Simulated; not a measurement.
# What r²SCAN and PBE0 cost for CH5AuSi2

CH5AuSi2 (SMILES C1[SiH+][Au-][SiH2]1) has 9 atoms, and is taken here as neutral and with spin multiplicity 3, which need not be its ground state. A run at the PBE0/def2-TZVPD level (211 basis functions) finished in 19 s, on 2 threads of an Intel Xeon at 2.7 GHz.

Neighbour distances: Au–Si 2.41 to 2.46 Å, Si–C 1.86 to 1.99 Å, Si–H 1.50 to 1.55 Å, C–H 1.11 Å. Single point, computed with an electronic-structure code. Settings: def2-TZVPD (211 functions); unrestricted; core potential. PBE0 took 19 s on 2 threads of an Intel Xeon at 2.7 GHz. Result: energy −755.49569 hartree.

Another geometry was used too. Neighbour distances: Au–Si 2.41 to 2.55 Å, Si–C 1.88 to 1.95 Å, Si–H 1.46 to 1.50 Å, C–H 1.09 Å. Single point, computed with an electronic-structure code. Settings: def2-SVP (107 functions); unrestricted; no search from other starts; core potential. r²SCAN-D4 took 3.6 s on 2 threads of an Intel Xeon at 2.7 GHz. Result: energy −755.53694 hartree.

The PBE0/def2-TZVPD run was launched with `dft run input.yaml --threads 2 --pin off --max-ram 4350MiB --events-out events.jsonl --progress --plain --runs-dir runs`.

Each time is the wall time of a single run on a shared host, where other jobs can slow it. The times of the program are those of a development build of December 2026. Unless noted, its times include a search for a lower state from other starts. The results hold for the settings shown, and need not be converged.
